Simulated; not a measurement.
# How long does r²SCAN take for CuAlBr4?

The system is a crystal of composition CuAlBr4. A relaxation of cell and atoms at the r²SCAN+rVV10 level (6 atoms, 4×4×6 k mesh) took 45 s, on 2 threads of an Intel Xeon 6975P-C (Granite Rapids). Every run below took under a minute.

Starting cell: 6 atoms, space group Cmmm, edges of 6.347, 6.347 and 3.685 Å, angles of 90°, 90° and 81.8°, 24.49 Å³ per atom. Relaxation of cell and atoms, run with an electronic-structure code. Further output: fields on a grid. Settings: plane waves to 500 eV with PAW; a 4×4×6 k mesh; no spin polarisation. r²SCAN+rVV10 took 45 s on 2 threads of an Intel Xeon 6975P-C (Granite Rapids). Result: relaxed volume 24.36 Å³/atom, gap 0.93 eV.

Starting cell: 6 atoms, space group P1, edges of 6.375, 6.248 and 3.684 Å, angles of 90°, 90.4° and 81.5°, 24.19 Å³ per atom. Relaxation of cell and atoms, run with an electronic-structure code. Settings: plane waves to 420 eV with PAW; a 4×4×6 k mesh; no spin polarisation. PBEsol took 50 s on 2 threads of an Intel Xeon 6975P-C (Granite Rapids). Result: relaxed volume 24.34 Å³/atom, gap 0.76 eV.

The r²SCAN+rVV10 run was launched with `dft run input.yaml --threads 2 --pin off --max-ram 2211MiB --backend cpu --events-out ev --progress --plain --runs-dir out`.

Times are wall-clock times, each measured once on a shared host, where other jobs can slow it. The program was a development build of December 2026, and later builds may differ in speed. Gaps are read on the k mesh, which can miss the band edges. Results belong to these settings; their convergence is not shown here.
